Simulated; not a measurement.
# W32AsSe63 at 3 levels of theory: results, times and hardware

The system is a supercell of composition W32AsSe63. A run at the HSE06 level (96 atoms, 1×1×1 shifted k mesh) needed 3.7 min, on one NVIDIA H100 GPU and 4 threads of an AMD EPYC 7R13 (Zen 3), building on an earlier run. Every run below took under five minutes.

Cell: 96 atoms, edges of 13.000, 13.000 and 12.826 Å, angles of 90°, 90° and 120°, 19.55 Å³ per atom. Single points with forces, computed with an electronic-structure code. Settings: spin-polarised; total moment held. Each run used one NVIDIA H100 GPU and 4 threads of an AMD EPYC 7R13 (Zen 3).
- PBE (plane waves to 420 eV with PAW (an earlier set); 2×2×2 shifted mesh; started from an earlier run; also populations, field gradients and analysis of states): 90 s; no gap, largest force 0.161 eV/Å, net moment 1.00 μB
- r²SCAN (plane waves to 500 eV with PAW (an earlier set); 1×1×1 shifted mesh): 19 s; gap 0.07 eV, largest force 0.476 eV/Å, net moment 1.00 μB
- HSE06 (plane waves to 420 eV with PAW (an earlier set); 1×1×1 shifted mesh; started from an earlier run; also populations, field gradients and analysis of states): 3.7 min; largest force 0.573 eV/Å

No ratio to PBE is drawn for r²SCAN or HSE06, since the runs differ in settings. At one k point in this cell, the results of HSE06 may be off.

Times are wall-clock times, each measured once on a host shared with other jobs, which makes it rough. Other jobs may have used the GPU too. The times of the program are those of a development build of December 2026. With spin, its times can include a search for a lower state. Gaps lie between the cell's highest filled and lowest empty level on the k mesh. Results belong to these settings; their convergence is not shown here.
